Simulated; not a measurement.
# Timings for C10H10Cl2MoN: LC-ωPBE and CAM-B3LYP

C10H10Cl2MoN has 24 atoms, and is taken here with a charge of −1 and with spin multiplicity 1. A run at the CAM-B3LYP-D4/def2-TZVP level (515 basis functions) finished in 19 s, on one NVIDIA H100 GPU and 2 threads of an AMD EPYC 7R13 (Zen 3). Every run below took under a minute.

Neighbour distances include: Mo–Cl 2.38 Å, Mo–N 2.19 Å, Mo–C 2.33 to 2.35 Å, C–N 1.35 Å. Single points, computed with an electronic-structure code. Settings: no search from other starts; core potential. Each run used one NVIDIA H100 GPU and 2 threads of an AMD EPYC 7R13 (Zen 3).

| Method | Basis | Energy (hartree) | Wall time | Notes |
| --- | --- | --- | --- | --- |
| CAM-B3LYP-D4 | def2-TZVP (515 functions) | −1430.53493 | 19 s | density fitting; also forces |
| LC-ωPBE | def2-mTZVP (316 functions) | −1430.14740 | 13 s |  |

No ratio is drawn from the two times, since the runs differ in settings.

The CAM-B3LYP-D4/def2-TZVP run was launched with `dft run in.yaml --threads 2 --pin off --events-out ev --progress --plain --max-ram 32768MiB --backend cuda --devices 0, --max-vram 18GiB`.

Times are wall-clock times, each measured once on a host shared with other jobs, which makes it rough. Other jobs may have used the GPU too. The program was a development build of December 2026, and later builds may differ in speed. The results hold for the settings shown, and need not be converged.
